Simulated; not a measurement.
# The cost of calculations on Sr3IrZnO6

The system is a periodic cell of composition Sr3IrZnO6. A run at the r²SCAN level (22 atoms, 5×5×5 k mesh) took 7.7 min, on 1 thread of an Arm Neoverse V2. Every run below took under ten minutes.

Cell: 22 atoms, space group R-3c, edges of 6.765 Å, angles of 91.4°, 14.06 Å³ per atom. Single points with forces, stress and populations, run with an electronic-structure code. Settings: spin-polarised.
- PBE+U (plane waves to 420 eV with PAW; 2×2×2 mesh; U = 2 eV on Ir): 89 s on 8 threads of an Arm Neoverse V2; gap 0.17 eV, pressure −0.7 GPa, largest force 0.320 eV/Å, net moment 2.00 μB
- r²SCAN (plane waves to 500 eV with PAW; 5×5×5 mesh; also field gradients): 7.7 min on 1 thread of an Arm Neoverse V2; no gap, pressure −4.7 GPa, largest force 0.319 eV/Å, net moment 2.00 μB

No cost ratio is given, since the runs differ in hardware and settings.

The r²SCAN run was launched with `dft run input.yaml --threads 1 --pin off --max-ram 3072MiB --backend cpu --events-out ev --progress --plain --runs-dir out`.

Times are wall-clock times, each measured once on a shared host, where other jobs can slow it. The times of the program are those of a development build of December 2026. With spin, its times can include a search for a lower state. Gaps are read on the k mesh, which can miss the band edges. The results hold for the settings shown, and need not be converged.
